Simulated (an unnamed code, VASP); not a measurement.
# How long does r²SCAN take for NaCrF3?

The system is a crystal of composition NaCrF3. A run at the r²SCAN level (5 atoms, 6×6×6 k mesh) finished in 2.9 min in VASP, with 1 MPI rank on an Intel Xeon Platinum 8275CL (Skylake/Cascade Lake).

Starting cell: 5 atoms, space group Pm-3m, edges of 4.324 Å, angles of 90°, 16.17 Å³ per atom. Relaxation of cell and atoms, computed with the unnamed code. Further output: DOS, Bader charges, populations and fields on a grid. Settings: plane waves to 420 eV with PAW; a 6×6×6 k mesh; spin-polarised; symmetry off; started from an earlier run; LDA+U (U = 3.6 eV on Cr). Result: relaxed volume 13.59 Å³/atom, gap 1.12 eV, net moment 4.00 μB.

Another cell: 5 atoms, space group Pm-3m, edges of 4.210 Å, angles of 90°, 14.93 Å³ per atom. Single point with populations, run with VASP 6.6.1. Settings: plane waves to 520 eV with PAW (Cr_pv, F, Na_pv); a 6×6×6 k mesh; spin-polarised. r²SCAN took 2.9 min with 1 MPI rank on an Intel Xeon Platinum 8275CL (Skylake/Cascade Lake). Result: no gap, pressure −6.0 GPa, net moment 4.00 μB.

The time of r²SCAN includes a first step with PBE, which took 47 s.

Each step of the r²SCAN run was launched with `mpirun -np 1 vasp_std > vasp.out`.

Each time is the wall time of a single run on a shared host, where other jobs can slow it. The unnamed code was a development build of December 2026. Gaps are read on the k mesh, which can miss the band edges. Results belong to these settings; their convergence is not shown here.
